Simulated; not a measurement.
# LiSbHOCl: results and run times by method

LiSbHOCl has 5 atoms, and is taken here as neutral and with spin multiplicity 3, which need not be its ground state. A run at the PBE0/def2-TZVPD level (168 basis functions) took 21 s, on 2 threads of an Intel Xeon at 2.5 GHz (Skylake/Cascade Lake). Every run below took under a minute.

Neighbour distances include: Sb–Cl 2.57 Å, Sb–O 1.88 Å, Li–Sb 2.82 Å, Li–Cl 2.35 Å. Single point, run with an electronic-structure code. Settings: def2-TZVPD (168 functions); unrestricted; core potential. PBE0 took 21 s on 2 threads of an Intel Xeon at 2.5 GHz (Skylake/Cascade Lake). Result: energy −783.59686 hartree.

Another geometry was used too. Neighbour distances include: Sb–Cl 2.47 Å, Sb–O 1.81 Å, Li–Sb 2.79 Å, Li–Cl 2.27 Å. Single point, computed with an electronic-structure code. Settings: def2-SVP (72 functions); unrestricted; no search from other starts; core potential. r²SCAN-D4 took 11 s on 2 threads of an Intel Xeon at 2.5 GHz (Skylake/Cascade Lake). Result: energy −783.57727 hartree.

The PBE0/def2-TZVPD run was launched with `dft run input.yaml --threads 2 --pin off --max-ram 4350MiB --events-out events.jsonl --progress --plain --runs-dir runs`.

Each time is the wall time of a single run on a shared host, where other jobs can slow it. The times of the program are those of a development build of December 2026. Unless noted, its times include a search for a lower state from other starts. The results hold for the settings shown, and need not be converged.
